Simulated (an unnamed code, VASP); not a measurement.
# Au20 at 2 levels of theory: results, times and hardware

The system is a slab of composition Au20. A run at the r²SCAN+rVV10 level (20 atoms, 9×9×1 k mesh) needed 13 s in the unnamed code, on one NVIDIA H100 GPU and 2 threads of an AMD EPYC 7R13 (Zen 3).

Cell: 20 atoms, edges of 5.713, 5.713 and 29.729 Å, angles of 90°, 90° and 120°. Single point with forces, run with the unnamed code. Settings: plane waves to 500 eV with PAW (an earlier set); a 9×9×1 k mesh; no spin polarisation. r²SCAN+rVV10 took 13 s on one NVIDIA H100 GPU and 2 threads of an AMD EPYC 7R13 (Zen 3). Result: no gap, largest force 0.095 eV/Å.

Another structure of this composition: 20 atoms, edges of 5.765, 5.765 and 26.609 Å, angles of 90°, 90° and 120°. Single point with forces and stress, computed with VASP 6.6.1. Settings: plane waves to 520 eV with PAW (Au); a 6×6×1 k mesh; no spin polarisation; PBE-D3(BJ) with 1 MPI rank on an Intel Xeon Platinum 8259CL (Cascade Lake). Result: no gap, largest force 0.225 eV/Å.

Times are wall-clock times, each measured once on a shared host, where other jobs can slow it. Other jobs may have used the GPU too. The unnamed code was a development build of December 2026, and later builds may differ in speed. Results belong to these settings; their convergence is not shown here.
